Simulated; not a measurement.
# Si2C62: results and run times by method

The system is a supercell of composition Si2C62. A run at the HSE06 level (64 atoms, 1×1×1 shifted k mesh) took 47 s, on 7 threads of an Arm Neoverse V2.

Cell: 64 atoms, edges of 7.108 Å, angles of 90°, 5.61 Å³ per atom. Single point with forces, populations and analysis of states, run with an electronic-structure code. Settings: plane waves to 420 eV with PAW; a 1×1×1 shifted k mesh; no spin polarisation; symmetry off. HSE06 took 47 s on 7 threads of an Arm Neoverse V2. Result: largest force 0.191 eV/Å.

At one k point in this cell, the results of HSE06 may be off.

Starting cell: 64 atoms, edges of 7.108 Å, angles of 90°, 5.61 Å³ per atom. Its atoms' positions may differ from those above. Relaxation of the atoms, computed with an electronic-structure code. Further output: populations. Settings: plane waves to 420 eV with PAW; a 1×1×1 shifted k mesh; no spin polarisation; symmetry off. PBEsol took 11 s on 7 threads of an Arm Neoverse V2. Result: gap 4.54 eV.

The HSE06 run was launched with `dft run in.yaml --threads 7 --pin off --max-ram 13300MiB --runs-dir r --events-out ev --progress --plain`.

Each time is the wall time of a single run on a shared host, where other jobs can slow it. The times of the program are those of a development build of December 2026. Gaps lie between the cell's highest filled and lowest empty level on the k mesh. The 1×1×1 mesh is coarse, and a denser one would cost more. Results belong to these settings; their convergence is not shown here.
